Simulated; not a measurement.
# Timings for C3H4Ga: HF and r²SCAN

C3H4Ga (SMILES [Ga][C]1CC1) has 8 atoms, and is taken here as neutral and with spin multiplicity 2. A run at the r²SCAN-D4/def2-SVP level (94 basis functions) finished in 4.8 s, on 2 threads of an Intel Xeon at 2.5 GHz (Skylake/Cascade Lake).

Neighbour distances: Ga–C 2.07 Å, C–C 1.49 Å, C–H 1.08 to 1.09 Å. Single points, computed with an electronic-structure code. Settings: unrestricted. Each run used 2 threads of an Intel Xeon at 2.5 GHz (Skylake/Cascade Lake).
- r²SCAN-D4 (def2-SVP, 94 functions; no search from other starts): 4.8 s; energy −2041.05781 hartree
- HF (STO-3G, 37 functions): 13 s; energy −2015.42875 hartree

No cost ratio is given, since the runs differ in settings. ⟨S²⟩ of the unrestricted determinant reaches 1.59, against 0.75 for a pure spin state.

The r²SCAN-D4/def2-SVP run was launched with `dft run input.yaml --threads 2 --pin off --max-ram 4350MiB --events-out events.jsonl --progress --plain --runs-dir runs`.

Times are wall-clock times, each measured once on a host shared with other jobs, which makes it rough. The times of the program are those of a development build of December 2026. Unless noted, its times include a search for a lower state from other starts. The results hold for the settings shown, and need not be converged.
